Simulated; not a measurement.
# The cost of calculations on AlSi2HF3

AlSi2HF3 (SMILES [F][Al-]([F])([F])[Si+]=[SiH+]) has 7 atoms, and is taken here with a charge of +1 and with spin multiplicity 1. A run at the r²SCAN-D4/def2-SVP level (101 basis functions) finished in 5.4 s, on 2 threads of an Intel Xeon 6975P-C (Granite Rapids).

Neighbour distances: Si–Si 2.22 Å, Al–Si 2.64 Å, Al–F 1.63 Å, Si–H 1.49 Å. Single points, run with an electronic-structure code. Each one ran with 2 threads of an Intel Xeon 6975P-C (Granite Rapids).
- r²SCAN-D4 (def2-SVP, 101 functions; no search from other starts): 5.4 s; energy −1120.58867 hartree
- HF (STO-3G, 43 functions): 0.69 s; energy −1104.65203 hartree

No cost ratio is given, since the runs differ in settings.

The r²SCAN-D4/def2-SVP run was launched with `dft run input.yaml --threads 2 --pin off --max-ram 4350MiB --events-out events.jsonl --progress --plain --runs-dir runs`.

Times are wall-clock times, each measured once on a shared host, where other jobs can slow it. The program was a development build of December 2026, and later builds may differ in speed. Unless noted, its times include a search for a lower state from other starts. Results belong to these settings; their convergence is not shown here.
